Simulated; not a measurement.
# NbN3H5F at 2 levels of theory: results, times and hardware

NbN3H5F has 10 atoms, and is taken here as neutral and with spin multiplicity 1. A run at the r²SCAN-D4/def2-SVP level (112 basis functions) needed 2.7 s, on 2 threads of an Arm Neoverse V1. Every run below took under ten seconds.

Neighbour distances: Nb–N 1.79 to 1.97 Å, F–H 1.01 Å, N–H 1.02 Å. No bond of normal length joins HF and NbN3H4, which come within 1.64 Å. Single points, computed with an electronic-structure code. Each one ran with 2 threads of an Arm Neoverse V1.

| Method | Basis | Energy (hartree) | HOMO–LUMO gap (eV) | Wall time | Notes |
| --- | --- | --- | --- | --- | --- |
| r²SCAN-D4 | def2-SVP (112 functions) | −323.81106 | 2.70 | 2.7 s | no search from other starts; core potential |
| HF | STO-3G (52 functions) | −3978.13042 | – | 0.70 s |  |

No cost ratio is given, since the runs differ in settings.

The r²SCAN-D4/def2-SVP run was launched with `dft run input.yaml --threads 2 --pin off --max-ram 5220MiB --events-out events.jsonl --progress --plain --runs-dir runs`.

Each time is the wall time of a single run on a host shared with other jobs, which makes it rough. The program was a development build of December 2026, and later builds may differ in speed. Unless noted, its times include a search for a lower state from other starts. The results hold for the settings shown, and need not be converged.
